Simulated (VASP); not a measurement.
The cost of calculations on Si63Se

The system is a supercell of composition Si63Se with a charge of +1 per cell. A run at the HSE06 level (64 atoms, 1×1×1 k mesh) finished in 13 min in VASP, on one NVIDIA H100 GPU and 4 MPI ranks on an AMD EPYC 7R13 (Zen 3).

Cell: 64 atoms, edges of 10.862 Å, angles of 90°, 20.02 Å³ per atom. Single points with forces, stress and populations, run with VASP 6.6.1. Settings: a 1×1×1 k mesh; spin-polarised; total moment held.

Method  Basis                 Largest force (eV/Å)  Net moment (μB)  Wall time  Hardware                                               Notes
PBE     PAW (Se, Si), 520 eV  0.013                 1.00             29 min     1 MPI rank, Intel Xeon Platinum 8259CL (Cascade Lake)
r²SCAN  PAW (Se, Si), 440 eV  0.020                 1.00             7.0 min    1 × NVIDIA H100 + 4 MPI ranks, AMD EPYC 7R13 (Zen 3)   also field gradients
HSE06   PAW (Se, Si), 400 eV  0.090                 1.00             13 min     1 × NVIDIA H100 + 4 MPI ranks, AMD EPYC 7R13 (Zen 3)   PRECFOCK = Fast; also field gradients

No ratio to PBE is drawn for r²SCAN or HSE06, since the runs differ in hardware and settings. The times of r²SCAN and HSE06 include a first step with PBE, which took 3.0 min and 2.5 min. A busy host probably lengthened the run of r²SCAN.

Each step of the HSE06 run was launched with:
    mpirun -np 4 vasp_std > vasp.out

Each time is the wall time of a single run on a host shared with other jobs, which makes it rough. Other jobs may have used the GPU too. Results belong to these settings; their convergence is not shown here.
